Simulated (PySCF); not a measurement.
# How long does PBE0 take for C6H8O2?

C6H8O2 (SMILES O=CCC1CC=CO1) has 16 atoms, and is taken here as neutral and with spin multiplicity 1. An NMR calculation at the PBE0/aug-cc-pVDZ level (256 basis functions) finished in 48 s in PySCF, on 1 thread of an Arm Neoverse V1.

Neighbour distances: C–O 1.20 to 1.43 Å, C–C 1.32 to 1.55 Å, C–H 1.07 to 1.11 Å. NMR calculations with field gradients, computed with PySCF 2.14.0 (with in-house routines). Settings: density fitting. Each one ran with 1 thread of an Arm Neoverse V1.
- OLYP (6-31G-J, 128 functions; also a triplet excitation): 34 s; mean C shielding 86.4 ppm, mean H shielding 28.34 ppm, HOMO–LUMO gap 3.40 eV
- PBE0 (aug-cc-pVDZ, 256 functions): 48 s; mean C shielding 96.2 ppm, mean H shielding 27.08 ppm, HOMO–LUMO gap 5.60 eV

No cost ratio is given, since the runs differ in settings.

Each time is the wall time of a single run on a shared host, where other jobs can slow it. Results belong to these settings; their convergence is not shown here.
